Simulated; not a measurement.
# What PBE and CCSD(T) cost for CH4BrS

CH4BrS (SMILES CS.[Br-]) has 7 atoms, and is taken here with a charge of −1 and with spin multiplicity 1. A run at the CCSD(T)/def2-TZVPPD level (213 basis functions) finished in 22 s, on 4 threads of an Intel Xeon 6975P-C (Granite Rapids). Every run below took under a minute.

Neighbour distances: C–S 1.81 Å, S–H 1.38 Å, C–H 1.09 Å. No bond of normal length joins Br and CH4S, which come within 2.32 Å. Single points, computed with an electronic-structure code. Each one ran with 4 threads of an Intel Xeon 6975P-C (Granite Rapids).

| Method | Basis | Energy (hartree) | Correlation energy (hartree) | HOMO–LUMO gap (eV) | Wall time | Notes |
| --- | --- | --- | --- | --- | --- | --- |
| BLYP-D4 | def2-TZVPPD (213 functions) | −3012.98987 | – | – | 1.0 s |  |
| PBE-D4 | def2-TZVPPD (213 functions) | −3012.37012 | – | – | 0.85 s |  |
| B97M-V | def2-TZVPPD (213 functions) | −3012.41862 | – | – | 2.8 s |  |
| r²SCAN-D4 | def2-TZVPPD (213 functions) | −3012.91539 | – | – | 1.6 s |  |
| HF | STO-3G (36 functions) | −2977.44891 | – | – | 0.10 s |  |
| HSE06-D4 | def2-TZVPPD (213 functions) | −3012.49292 | – | – | 1.4 s |  |
| PBE0-D4 | def2-TZVPPD (213 functions) | −3012.49903 | – | 5.21 | 1.3 s |  |
| ωB97M-V | def2-TZVPPD (213 functions) | −3012.78588 | – | – | 3.2 s |  |
| B2PLYP | def2-TZVPPD (213 functions) | −3012.43288 | – | – | 2.3 s | 15 frozen orbitals |
| MP2 | def2-QZVPPD (372 functions) | −3011.31510 | −1.00808 | – | 7.5 s | 15 frozen orbitals |
| CCSD(T) | def2-TZVPPD (213 functions) | −3010.97194 | −0.72627 | – | 22 s | 15 frozen orbitals |

With matching settings and hardware, ωB97M-V/def2-TZVPPD took about 3.2 times as long as BLYP-D4/def2-TZVPPD, B2PLYP/def2-TZVPPD about 2.3 times and CCSD(T)/def2-TZVPPD about 22 times. No ratio to BLYP-D4/def2-TZVPPD is drawn for MP2/def2-QZVPPD, since the runs differ in settings.

The CCSD(T)/def2-TZVPPD run was launched with `dft run in.yaml --threads 4 --pin off --events-out ev --progress --plain --max-ram 9574MiB`.

Each time is the wall time of a single run on a shared host, where other jobs can slow it. The program was a development build of December 2026, and later builds may differ in speed. Unless noted, its times include a search for a lower state from other starts. The results hold for the settings shown, and need not be converged.
